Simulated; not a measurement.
# What PBEsol and HSE06 cost for Mg5Cd3O8

The system is a crystal of composition Mg5Cd3O8. A run at the HSE06 level (16 atoms, 3×3×6 k mesh) finished in 6.6 min, on 4 threads of an AMD EPYC (Zen 3). Every run below took under ten minutes.

Cell: 16 atoms, space group R-3m, edges of 6.228, 6.228 and 6.268 Å, angles of 60.2°, 60.2° and 60°, 10.78 Å³ per atom. Single points with bands on a path, computed with an electronic-structure code. Settings: no spin polarisation. Hardware for each run: 4 threads of an AMD EPYC (Zen 3).

| Method | Basis | k mesh | Gap (eV) | Pressure (GPa) | Largest force (eV/Å) | Wall time | Notes |
| --- | --- | --- | --- | --- | --- | --- | --- |
| PBEsol | PAW, 420 eV | 3×3×6 | 1.78 | 0.0 | 0.002 | 13 s | also forces and stress |
| r²SCAN | PAW, 500 eV | 6×6×6 | 2.50 | 0.2 | 0.023 | 44 s | also forces and stress |
| HSE06 | PAW, 420 eV | 3×3×6 | 3.39 | – | – | 6.6 min |  |

No ratio to PBEsol is drawn for r²SCAN or HSE06, since the runs differ in settings. From PBEsol to HSE06 the gap goes from 1.78 to 3.39 eV.

The HSE06 run was launched with `dft run input.yaml --threads 4 --pin off --max-ram 10240MiB --backend cpu --events-out ev --progress --plain --runs-dir out`.

Each time is the wall time of a single run on a shared host, where other jobs can slow it. The program was a development build of December 2026, and later builds may differ in speed. Gaps are read on the k mesh, which can miss the band edges. The results hold for the settings shown, and need not be converged.
